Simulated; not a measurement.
# What PBE and HSE06 cost for NaInTe2

The system is a crystal of composition NaInTe2. A run at the HSE06 level (4 atoms, 6×6×2 k mesh) finished in 1.9 min, on 4 threads of an Arm Neoverse V1. Every run below took under five minutes.

Cell: 4 atoms, space group P3m1, edges of 4.669, 4.669 and 8.128 Å, angles of 90°, 90° and 120°, 38.36 Å³ per atom. Single points with forces, stress and bands on a path, run with an electronic-structure code. Settings: no spin polarisation. Each run used 4 threads of an Arm Neoverse V1.

| Method | Basis | k mesh | Gap (eV) | Pressure (GPa) | Largest force (eV/Å) | Wall time |
| --- | --- | --- | --- | --- | --- | --- |
| PBE | PAW, 420 eV | 6×6×4 | none | 1.2 | 0.211 | 4.2 s |
| r²SCAN | PAW, 500 eV | 6×6×4 | none | 0.3 | 0.003 | 7.9 s |
| HSE06 | PAW, 420 eV | 6×6×2 | 0.15 | 0.2 | 0.064 | 1.9 min |

No ratio to PBE is drawn for r²SCAN or HSE06, since the runs differ in settings.

The HSE06 run was launched with `dft run input.yaml --threads 4 --pin off --max-ram 3686MiB --backend cpu --events-out ev --progress --plain --runs-dir out`.

Each time is the wall time of a single run on a shared host, where other jobs can slow it. The times of the program are those of a development build of December 2026. Gaps are read on the k mesh, which can miss the band edges. Results belong to these settings; their convergence is not shown here.
